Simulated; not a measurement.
# The cost of calculations on Sn25O47

The system is a supercell of composition Sn25O47 with a charge of +1 per cell. A run at the HSE06 level (72 atoms, 1×1×1 shifted k mesh) needed 40 s, on one NVIDIA GB200 GPU and 8 threads of an Arm Neoverse V2. Every run below took under a minute.

Cell: 72 atoms, edges of 9.538, 9.538 and 9.636 Å, angles of 90°, 12.18 Å³ per atom. Single point with forces, populations and analysis of states, computed with an electronic-structure code. Settings: plane waves to 420 eV with PAW; a 1×1×1 shifted k mesh; spin-polarised; symmetry off. HSE06 took 40 s on one NVIDIA GB200 GPU and 8 threads of an Arm Neoverse V2. Result: gap 0.34 eV, largest force 0.301 eV/Å, net moment 1.00 μB.

At one k point in this cell, the results of HSE06 may be off.

Starting cell: 72 atoms, edges of 9.538, 9.538 and 9.636 Å, angles of 90°, 12.18 Å³ per atom. Its atoms' positions may differ from those above. Relaxation of the atoms, computed with an electronic-structure code. Further output: populations. Settings: plane waves to 420 eV with PAW; a 1×1×1 shifted k mesh; spin-polarised; symmetry off. PBEsol took 20 s on one NVIDIA GB200 GPU and 8 threads of an Arm Neoverse V2. Result: no gap.

The HSE06 run was launched with `dft run in.yaml --threads 8 --pin off --max-ram 118750MiB --runs-dir r --events-out ev --progress --plain --backend cuda --devices 0, --max-vram 170GiB`.

Times are wall-clock times, each measured once on a shared host, where other jobs can slow it. Other jobs may have used the GPU too. The program was a development build of December 2026, and later builds may differ in speed. With spin, its times can include a search for a lower state. Gaps lie between the cell's highest filled and lowest empty level on the k mesh. The 1×1×1 mesh is coarse, and a denser one would cost more. Some runs may not have reached the lowest state. The results hold for the settings shown, and need not be converged.
